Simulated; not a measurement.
What r²SCAN and CCSD(T) cost for C3H6N2OSi

C3H6N2OSi (SMILES O[SiH2]n1ccnc1) has 13 atoms, and is taken here as neutral and with spin multiplicity 1. A run at the CCSD(T)/def2-SVP level (132 basis functions) finished in 30 s, on 2 threads of an Intel Xeon at 2.7 GHz.

Neighbour distances include: Si–O 1.65 Å, Si–N 1.78 Å, C–N 1.31 to 1.39 Å, C–C 1.38 Å. Single points, computed with an electronic-structure code. Each run used 2 threads of an Intel Xeon at 2.7 GHz.

Method   Basis                       Energy (hartree)  Correlation energy (hartree)  Wall time  Notes
MP2      def2-TZVPP (312 functions)  −591.22470        −1.23680                      15 s       11 frozen orbitals
CCSD(T)  def2-SVP (132 functions)    −590.60392        −1.07632                      30 s       11 frozen orbitals

No cost ratio is given, since the runs differ in settings.

Another geometry was used too. Neighbour distances include: Si–O 1.61 Å, Si–N 1.76 Å, C–N 1.30 to 1.37 Å, C–C 1.36 Å. Single point, run with an electronic-structure code. Settings: def2-SVP (132 functions); no search from other starts. r²SCAN-D4 took 2.2 s on 2 threads of an Intel Xeon at 2.7 GHz. Result: energy −591.69318 hartree.

The CCSD(T)/def2-SVP run was launched with:
    dft run input.yaml --threads 2 --pin off --max-ram 5220MiB --events-out events.jsonl --progress --plain --runs-dir runs

Times are wall-clock times, each measured once on a host shared with other jobs, which makes it rough. The program was a development build of December 2026, and later builds may differ in speed. Unless noted, its times include a search for a lower state from other starts. The results hold for the settings shown, and need not be converged.
